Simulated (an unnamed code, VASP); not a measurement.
# Lu2PtCu at 2 levels of theory: results, times and hardware

The system is a crystal of composition Lu2PtCu. A relaxation of cell and atoms at the r²SCAN level (4 atoms, 12×12×12 k mesh) finished in 3.8 min in the unnamed code, on 1 thread of an Arm Neoverse V2.

Starting cell: 4 atoms, space group Fm-3m, edges of 4.830 Å, angles of 60°, 19.91 Å³ per atom. Relaxation of cell and atoms, run with the unnamed code. Settings: plane waves to 500 eV with PAW; a 12×12×12 k mesh; no spin polarisation. r²SCAN took 3.8 min on 1 thread of an Arm Neoverse V2. Result: relaxed volume 19.39 Å³/atom, no gap.

The cell is the same as at the start above. Single point, run with VASP 6.6.1. Settings: plane waves to 600 eV with PAW (Cu, Lu, Pt); a 4×4×4 k mesh; no spin polarisation. PBE result: no gap, pressure 0.1 GPa.

The r²SCAN run was launched with `dft run input.yaml --threads 1 --pin off --max-ram 2560MiB --backend cpu --events-out ev --progress --plain --runs-dir out`.

Each time is the wall time of a single run on a host shared with other jobs, which makes it rough. The times of the unnamed code are those of a development build of December 2026. Results belong to these settings; their convergence is not shown here.
